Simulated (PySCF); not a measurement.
# What PBE and PBE0 cost for C5H8AsN

C5H8AsN (SMILES N#CC1CC[AsH]C1) has 15 atoms, and is taken here as neutral and with spin multiplicity 1. An NMR calculation at the PBE0/pcSseg-1 level (183 basis functions) needed 21 s in PySCF, on 1 thread of an Arm Neoverse V2. Every run below took under a minute.

Neighbour distances include: C–As 1.99 to 2.00 Å, C–N 1.14 Å, C–C 1.44 to 1.54 Å, As–H 1.51 Å. NMR calculations, computed with PySCF 2.14.0 (with in-house routines). Settings: density fitting. Each run used 1 thread of an Arm Neoverse V2.

| Method | Basis | Mean C shielding (ppm) | Mean H shielding (ppm) | HOMO–LUMO gap (eV) | Wall time | Notes |
| --- | --- | --- | --- | --- | --- | --- |
| PBE | def2-SVPD (222 functions) | 142.4 | 29.32 | 5.33 | 38 s |  |
| PBE0 | pcSseg-1 (183 functions) | 135.4 | 29.46 | 7.50 | 21 s | also field gradients |

No ratio is drawn from the two times, since the runs differ in settings.

Times are wall-clock times, each measured once on a shared host, where other jobs can slow it. Results belong to these settings; their convergence is not shown here.
